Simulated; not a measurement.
# MoNH3S2O: results and run times by method

MoNH3S2O has 8 atoms, and is taken here with a charge of +1 and with spin multiplicity 2. A run at the PBE0/def2-TZVPD level (236 basis functions) finished in 28 s, on 2 threads of an Intel Xeon Platinum 8488C (Sapphire Rapids).

Neighbour distances include: Mo–S 2.10 Å, Mo–O 1.87 Å, Mo–N 1.91 Å, O–H 0.96 Å. Single point with forces, run with an electronic-structure code. Settings: STO-3G (58 functions); unrestricted; scalar-relativistic. CAM-B3LYP-D3(BJ)-ATM took 9.5 s on 4 threads of an Arm Neoverse V1. Result: energy −4908.85229 hartree.

Another geometry was used too. Neighbour distances include: Mo–S 2.11 Å, Mo–O 1.87 Å, Mo–N 1.90 Å, O–H 0.97 Å. Single point, computed with an electronic-structure code. Settings: def2-TZVPD (236 functions); unrestricted; core potential. PBE0 took 28 s on 2 threads of an Intel Xeon Platinum 8488C (Sapphire Rapids). Result: energy −995.85437 hartree.

The PBE0/def2-TZVPD run was launched with `dft run input.yaml --threads 2 --pin off --max-ram 5220MiB --events-out events.jsonl --progress --plain --runs-dir runs`.

Each time is the wall time of a single run on a shared host, where other jobs can slow it. The program was a development build of December 2026, and later builds may differ in speed. Unless noted, its times include a search for a lower state from other starts. The results hold for the settings shown, and need not be converged.
